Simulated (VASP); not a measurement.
# S at 2 levels of theory: results, times and hardware

The system is a periodic cell of composition S. A run at the r²SCAN level (32 atoms, 4×2×4 k mesh) finished in 4.8 min in VASP, on one NVIDIA H100 GPU and 1 MPI rank on an Intel Xeon Platinum 8481C (Sapphire Rapids).

Cell: 32 atoms, space group P2/c, edges of 8.390, 13.415 and 9.548 Å, angles of 90°, 122.3° and 90°, 28.38 Å³ per atom. Single point with forces and stress, computed with VASP 6.6.1. Settings: plane waves to 520 eV with PAW (S); a 4×2×4 k mesh; no spin polarisation. r²SCAN took 4.8 min on one NVIDIA H100 GPU and 1 MPI rank on an Intel Xeon Platinum 8481C (Sapphire Rapids). Result: gap 2.65 eV, pressure −0.5 GPa, largest force 0.118 eV/Å.

The time of r²SCAN includes a first step with PBE, which took 88 s.

Another cell: 32 atoms, space group P2/c, edges of 8.429, 13.381 and 9.519 Å, angles of 90°, 123.1° and 90°, 28.10 Å³ per atom. Single point with forces and stress, run with VASP 6.6.1. Settings: plane waves to 500 eV with PAW (S); a 4×2×2 k mesh; no spin polarisation. PBEsol took 24 min with 1 MPI rank on an Intel Xeon. Result: gap 2.32 eV, pressure 0.1 GPa, largest force 0.097 eV/Å.

Each step of the r²SCAN run was launched with `mpirun -np 1 vasp_std > vasp.out`.

Times are wall-clock times, each measured once on a host shared with other jobs, which makes it rough. Gaps are read on the k mesh, which can miss the band edges. Results belong to these settings; their convergence is not shown here.
